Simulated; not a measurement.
# What PBE and r²SCAN cost for BeCu2SnS4

The system is a crystal of composition BeCu2SnS4. A run at the r²SCAN level (8 atoms, 8×8×8 k mesh) finished in 53 s, on 2 threads of an Arm Neoverse V1. Every run below took under a minute.

Cell: 8 atoms, space group I-42m, edges of 6.509 Å, angles of 132.6°, 132.6° and 69.2°, 18.32 Å³ per atom. Single points with forces, stress and bands on a path, run with an electronic-structure code. Settings: an 8×8×8 k mesh; no spin polarisation. Each one ran with 2 threads of an Arm Neoverse V1.

| Method | Basis | Gap (eV) | Pressure (GPa) | Largest force (eV/Å) | Wall time |
| --- | --- | --- | --- | --- | --- |
| PBE | PAW, 420 eV | 0.10 | 2.0 | 0.218 | 27 s |
| r²SCAN | PAW, 500 eV | 0.34 | 0.0 | 0.002 | 53 s |

No cost ratio is given, since the runs differ in settings.

Starting cell: 8 atoms, space group I-42m, edges of 6.447 Å, angles of 132.4°, 132.4° and 69.6°, 17.93 Å³ per atom. Relaxation of cell and atoms, computed with an electronic-structure code. Further output: fields on a grid. Settings: plane waves to 500 eV with PAW; a 6×6×6 k mesh; no spin polarisation. r²SCAN+rVV10 took 49 s on 4 threads of an Arm Neoverse V2. Result: relaxed volume 18.10 Å³/atom, gap 0.34 eV.

The r²SCAN run was launched with `dft run input.yaml --threads 2 --pin off --max-ram 3686MiB --backend cpu --events-out ev --progress --plain --runs-dir out`.

Each time is the wall time of a single run on a host shared with other jobs, which makes it rough. The times of the program are those of a development build of December 2026. Gaps are read on the k mesh, which can miss the band edges. The results hold for the settings shown, and need not be converged.
